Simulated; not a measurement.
# How long does HSE06 take for Al47GeN48H?

The system is a supercell of composition Al47GeN48H with a charge of +1 per cell. A run at the HSE06 level (97 atoms, 1×1×1 k mesh) finished in 53 s, on one NVIDIA H100 GPU and 4 threads of an AMD EPYC 7R13 (Zen 3). Every run below took under a minute.

Cell: 97 atoms, edges of 9.341, 10.787 and 9.967 Å, angles of 90°, 10.35 Å³ per atom. Single points with forces, populations and analysis of states, run with an electronic-structure code. Settings: spin-polarised. Hardware for each run: one NVIDIA H100 GPU and 4 threads of an AMD EPYC 7R13 (Zen 3).

| Method | Basis | k mesh | Gap (eV) | Largest force (eV/Å) | Net moment (μB) | Wall time | Notes |
| --- | --- | --- | --- | --- | --- | --- | --- |
| PBE | PAW, 420 eV | 1×1×1 shifted | 1.23 | 0.156 | 1.00 | 6.4 s | symmetry off |
| PBEsol | PAW, 420 eV | 1×1×1 | 1.13 | 0.080 | 1.00 | 6.8 s |  |
| r²SCAN | PAW, 500 eV | 1×1×1 shifted | 1.92 | 0.078 | 1.00 | 12 s | symmetry off |
| HSE06 | PAW, 420 eV | 1×1×1 | 2.67 | 0.204 | 1.00 | 53 s |  |

No ratio to PBE is drawn for r²SCAN or HSE06, since the runs differ in settings. The gap is 1.54 eV wider with HSE06 than with PBEsol.

The HSE06 run was launched with `dft run in.yaml --threads 4 --pin off --max-ram 42750MiB --runs-dir r --events-out ev --progress --plain --backend cuda --devices 0, --max-vram 37GiB`.

Times are wall-clock times, each measured once on a shared host, where other jobs can slow it. Other jobs may have used the GPU too. The times of the program are those of a development build of December 2026. With spin, its times can include a search for a lower state. Gaps lie between the cell's highest filled and lowest empty level on the k mesh. The results hold for the settings shown, and need not be converged.
